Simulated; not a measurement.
# Be4Te4: results and run times by method

Be4Te4 has 8 atoms, and is taken here as neutral and with spin multiplicity 3, which need not be its ground state. A run at the PBE0-D4/def2-TZVP level (276 basis functions) finished in 72 s, on 4 threads of an Arm Neoverse V2. Every run below took under five minutes.

Neighbour distances: Be–Te 2.41 Å. Single points, run with an electronic-structure code. Settings: def2-TZVP (276 functions); unrestricted; no search from other starts; core potential. Each one ran with 4 threads of an Arm Neoverse V2.

| Method | Energy (hartree) | Wall time | Notes |
| --- | --- | --- | --- |
| PBE-D4 | −1131.23473 | 25 s | started from an earlier run |
| r²SCAN-D4 | −1131.74648 | 72 s | started from an earlier run |
| PBE0-D4 | −1131.32124 | 72 s |  |

No ratio to PBE-D4 is drawn for r²SCAN-D4 or PBE0-D4, because of different settings or a start from an earlier run.

The PBE0-D4 run was launched with `dft run in.yaml --threads 4 --pin off --events-out ev --progress --plain --max-ram 8704MiB`.

Each time is the wall time of a single run on a host shared with other jobs, which makes it rough. The program was a development build of December 2026, and later builds may differ in speed. Results belong to these settings; their convergence is not shown here.
